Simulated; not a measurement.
# Cu4Al6: results and run times by method

Cu4Al6 has 10 atoms, and is taken here as neutral and with spin multiplicity 1. A run at the MP2/def2-SVP level (232 basis functions) took 17 s, on 4 threads of an Intel Xeon Platinum 8488C (Sapphire Rapids), building on an earlier run.

Neighbour distances: Cu–Cu 2.49 to 2.55 Å, Cu–Al 2.35 to 2.61 Å, Al–Al 2.63 to 2.90 Å. Single points, run with an electronic-structure code. Settings: no search from other starts; started from an earlier run. Each one ran with 4 threads of an Intel Xeon Platinum 8488C (Sapphire Rapids).

| Method | Basis | Energy (hartree) | Correlation energy (hartree) | HOMO–LUMO gap (eV) | Dipole (D) | Wall time | Notes |
| --- | --- | --- | --- | --- | --- | --- | --- |
| PBE-D4 | def2-TZVP (402 functions) | −8015.26930 | – | 0.77 | 0.26 | 14 s | also forces |
| r²SCAN-D4 | def2-TZVP (402 functions) | −8016.78310 | – | 0.85 | – | 25 s |  |
| HF | def2-TZVP (402 functions) | −8007.20535 | – | 5.13 | – | 44 s |  |
| PBE0-D4 | def2-TZVP (402 functions) | −8015.31052 | – | 1.86 | – | 48 s |  |
| MP2 | def2-SVP (232 functions) | −8007.69465 | −1.89448 | – | – | 17 s | 66 frozen orbitals |

No ratio to PBE-D4/def2-TZVP is drawn for r²SCAN-D4/def2-TZVP, PBE0-D4/def2-TZVP or MP2/def2-SVP, since the runs differ in settings.

The MP2/def2-SVP run was launched with `dft run in.yaml --threads 4 --pin off --events-out ev --progress --plain --max-ram 9574MiB`.

Each time is the wall time of a single run on a shared host, where other jobs can slow it. The program was a development build of December 2026, and later builds may differ in speed. Results belong to these settings; their convergence is not shown here.
